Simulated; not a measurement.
C3H4N2SSe: results and run times by method

C3H4N2SSe (SMILES SCc1cn[se]n1) has 11 atoms, and is taken here as neutral and with spin multiplicity 1. A run at the CCSD(T)/def2-SVP level (140 basis functions) finished in 35 s, on 4 threads of an Arm Neoverse V1. Every run below took under a minute.

Neighbour distances include: N–Se 1.82 to 1.83 Å, C–S 1.85 Å, C–N 1.32 Å, C–C 1.45 to 1.50 Å. Single points, computed with an electronic-structure code. Hardware for each run: 4 threads of an Arm Neoverse V1.

Method   Basis                       Energy (hartree)  Correlation energy (hartree)  Wall time  Notes
MP2      def2-TZVPP (301 functions)  −3023.59065       −1.33955                      13 s       19 frozen orbitals
CCSD(T)  def2-SVP (140 functions)    −3022.72615       −1.17798                      35 s       19 frozen orbitals

No ratio is drawn from the two times, since the runs differ in settings.

Another geometry was used too. Neighbour distances include: N–Se 1.76 to 1.77 Å, C–S 1.84 Å, C–N 1.30 to 1.31 Å, C–C 1.42 to 1.48 Å. Single point, run with an electronic-structure code. Settings: def2-SVP (140 functions); no search from other starts. r²SCAN-D4 took 2.3 s on 4 threads of an Arm Neoverse V1. Result: energy −3025.20004 hartree.

The CCSD(T)/def2-SVP run was launched with:
    dft run input.yaml --threads 4 --pin off --max-ram 7830MiB --events-out events.jsonl --progress --plain --runs-dir runs

Times are wall-clock times, each measured once on a host shared with other jobs, which makes it rough. The times of the program are those of a development build of December 2026. Unless noted, its times include a search for a lower state from other starts. Results belong to these settings; their convergence is not shown here.
